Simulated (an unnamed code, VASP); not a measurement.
# Timings for LiAuF6: PBE, HSE06 and more

The system is a crystal of composition LiAuF6. A run at the HSE06 level (8 atoms, 4×4×4 k mesh) finished in 60 s in the unnamed code, on 4 threads of an Intel Xeon Platinum 8488C (Sapphire Rapids).

Cell: 8 atoms, space group R-3, edges of 5.374 Å, angles of 54.9°, 12.10 Å³ per atom. Single points with forces, stress and bands on a path, run with the unnamed code. Settings: no spin polarisation. Each run used 4 threads of an Intel Xeon Platinum 8488C (Sapphire Rapids).

| Method | Basis | k mesh | Gap (eV) | Pressure (GPa) | Largest force (eV/Å) | Wall time |
| --- | --- | --- | --- | --- | --- | --- |
| PBE | PAW, 420 eV | 6×6×6 | 2.20 | 5.2 | 0.391 | 2.7 s |
| r²SCAN | PAW, 500 eV | 6×6×6 | 2.64 | 0.0 | 0.003 | 4.1 s |
| HSE06 | PAW, 420 eV | 4×4×4 | 4.29 | −1.2 | 0.489 | 60 s |
| PBE0 | PAW, 420 eV | 4×4×4 | 5.08 | −1.2 | 0.493 | 83 s |

No ratio to PBE is drawn for r²SCAN, HSE06 or PBE0, since the runs differ in settings.

Starting cell: 8 atoms, space group R-3, edges of 5.344 Å, angles of 55°, 11.93 Å³ per atom. Relaxation of cell and atoms, computed with VASP 6.6.1. Settings: plane waves to 600 eV with PAW (Au, F, Li_sv); a 7×7×7 k mesh; no spin polarisation; r²SCAN. Result: relaxed volume 11.93 Å³/atom, gap 2.47 eV.

The HSE06 run was launched with `dft run input.yaml --threads 4 --pin off --max-ram 5529MiB --backend cpu --events-out ev --progress --plain --runs-dir out`.

Each time is the wall time of a single run on a host shared with other jobs, which makes it rough. The times of the unnamed code are those of a development build of December 2026. Gaps are read on the k mesh, which can miss the band edges. Results belong to these settings; their convergence is not shown here.
